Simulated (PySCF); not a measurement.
# The cost of calculations on C6H12Se

C6H12Se (SMILES CC(C)C1CC[Se]1) has 19 atoms, and is taken here as neutral and with spin multiplicity 1. A TDDFT calculation at the B3LYP/def2-SVPD level (257 basis functions) needed 34 s in PySCF, on 1 thread of an Intel Xeon 6975P-C (Granite Rapids).

Neighbour distances: C–Se 1.98 to 1.99 Å, C–C 1.52 to 1.54 Å, C–H 1.10 to 1.11 Å. TDDFT calculation with polarisability, run with PySCF 2.14.0 (with in-house routines). Settings: def2-SVPD (257 functions); density fitting; continuum solvent, chloroform. B3LYP (6 singlets) took 34 s on 1 thread of an Intel Xeon 6975P-C (Granite Rapids). Result: lowest singlet excitation 3.91 eV, HOMO–LUMO gap 5.17 eV.

The geometry is the same as above. NMR calculation, computed with PySCF 2.14.0 (with in-house routines). Settings: pcSseg-1 (203 functions); density fitting; continuum solvent, chloroform. PBE0 took 24 s on 1 thread of an Intel Xeon 6975P-C (Granite Rapids). Result: mean C shielding 152.6 ppm, mean H shielding 29.56 ppm, HOMO–LUMO gap 5.77 eV.

Times are wall-clock times, each measured once on a shared host, where other jobs can slow it. Results belong to these settings; their convergence is not shown here.
